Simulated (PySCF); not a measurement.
How long does PBE0 take for C3H10BrFOSi2?

C3H10BrFOSi2 (SMILES C[SiH](Br)O[SiH](C)CF) has 18 atoms, and is taken here as neutral and with spin multiplicity 1. An NMR calculation at the PBE0/6-31G* level (158 basis functions) finished in 30 s in PySCF, on 1 thread of an Arm Neoverse V1. Every run below took under a minute.

Neighbour distances include: Si–Br 2.21 Å, Si–O 1.61 to 1.64 Å, Si–C 1.88 to 1.92 Å, C–F 1.38 Å. NMR calculation, run with PySCF 2.14.0 (with in-house routines). Settings: 6-31G* (158 functions); density fitting. PBE0 took 30 s on 1 thread of an Arm Neoverse V1. Result: mean C shielding 169.3 ppm, mean H shielding 30.01 ppm, HOMO–LUMO gap 8.54 eV.

Another geometry was used too. Neighbour distances include: Si–Br 2.21 Å, Si–O 1.62 Å, Si–C 1.89 to 1.92 Å, C–F 1.39 Å. Single point, run with PySCF 2.14.0 (with in-house routines). Settings: def2-SVP (188 functions); density fitting. BLYP took 30 s on 1 thread of an Arm Neoverse V1. Result: energy −3447.87145 hartree, HOMO–LUMO gap 6.61 eV, dipole 2.00 D.

Each time is the wall time of a single run on a shared host, where other jobs can slow it. Results belong to these settings; their convergence is not shown here.
